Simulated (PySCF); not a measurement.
# The cost of calculations on C12H28P

C12H28P (SMILES CCC[P+](CCC)(CCC)CCC) has 41 atoms, and is taken here with a charge of +1 and with spin multiplicity 1. An NMR calculation at the PBE0/pcSseg-2 level (867 basis functions) finished in 1.7 min in PySCF, on 2 threads of an Arm Neoverse V2. Every run below took under five minutes.

Neighbour distances: C–P 1.81 to 1.82 Å, C–C 1.52 to 1.53 Å, C–H 1.10 Å. NMR calculations, computed with PySCF 2.14.0 (with in-house routines). Settings: pcSseg-2 (867 functions); density fitting. Each run used 2 threads of an Arm Neoverse V2.
- KT3: 59 s; mean C shielding 159.4 ppm, mean H shielding 29.77 ppm, HOMO–LUMO gap 7.55 eV
- PBE0: 1.7 min; mean C shielding 163.6 ppm, mean H shielding 29.71 ppm, HOMO–LUMO gap 9.62 eV

No ratio is drawn from the two times, since the runs differ in settings.

Times are wall-clock times, each measured once on a shared host, where other jobs can slow it. Results belong to these settings; their convergence is not shown here.
